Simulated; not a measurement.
# CH5ISi at 2 levels of theory: results, times and hardware

CH5ISi has 8 atoms, and is taken here with a charge of −1 and with spin multiplicity 2. A run at the ωB97M-V/def2-TZVP level (148 basis functions) took 15 s, on 2 threads of an Intel Xeon at 2.6 GHz. Every run below took under a minute.

Neighbour distances: C–I 2.14 Å, Si–C 1.88 Å, Si–H 1.48 to 1.49 Å, C–H 1.09 Å. Single point, computed with an electronic-structure code. Settings: x2c-TZVPPall (203 functions); unrestricted. r²SCAN50 took 10 s on 2 threads of an Intel Xeon at 2.6 GHz. Result: energy −7446.92203 hartree.

Another geometry was used too. Neighbour distances: C–I 2.06 Å, Si–C 1.80 Å, Si–H 1.42 to 1.43 Å, C–H 1.05 Å. The geometry need not be a minimum. Single point with forces, run with an electronic-structure code. Settings: def2-TZVP (148 functions); restricted open-shell; core potential. ωB97M-V took 15 s on 2 threads of an Intel Xeon at 2.6 GHz. Result: energy −628.20641 hartree.

The ωB97M-V/def2-TZVP run was launched with `dft run in.yaml --threads 2 --pin off --events-out ev --progress --plain --max-ram 4352MiB`.

Each time is the wall time of a single run on a host shared with other jobs, which makes it rough. The times of the program are those of a development build of December 2026. Unless noted, its times include a search for a lower state from other starts. Results belong to these settings; their convergence is not shown here.
